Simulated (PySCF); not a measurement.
# What mPW1PW91 and PBE0 cost for CH13NOSi4

CH13NOSi4 (SMILES CN[SiH]([SiH3])[SiH2]O[SiH3]) has 20 atoms, and is taken here as neutral and with spin multiplicity 1. An NMR calculation at the PBE0/pcSseg-1 level (212 basis functions) needed 75 s in PySCF, on 1 thread of an Intel Xeon at 2.7 GHz.

Neighbour distances include: Si–Si 2.35 to 2.36 Å, Si–O 1.65 to 1.67 Å, Si–N 1.74 Å, C–N 1.44 Å. NMR calculations, run with PySCF 2.14.0 (with in-house routines). Settings: pcSseg-1 (212 functions); density fitting. Each one ran with 1 thread of an Intel Xeon at 2.7 GHz.

| Method | Mean C shielding (ppm) | Mean H shielding (ppm) | HOMO–LUMO gap (eV) | Wall time | Notes |
| --- | --- | --- | --- | --- | --- |
| PBE0 | 151.4 | 27.48 | 5.85 | 75 s | also field gradients |
| mPW1PW91 | 150.6 | 27.57 | 5.91 | 61 s |  |

No ratio is drawn from the two times, since the runs differ in settings.

Times are wall-clock times, each measured once on a host shared with other jobs, which makes it rough. Results belong to these settings; their convergence is not shown here.
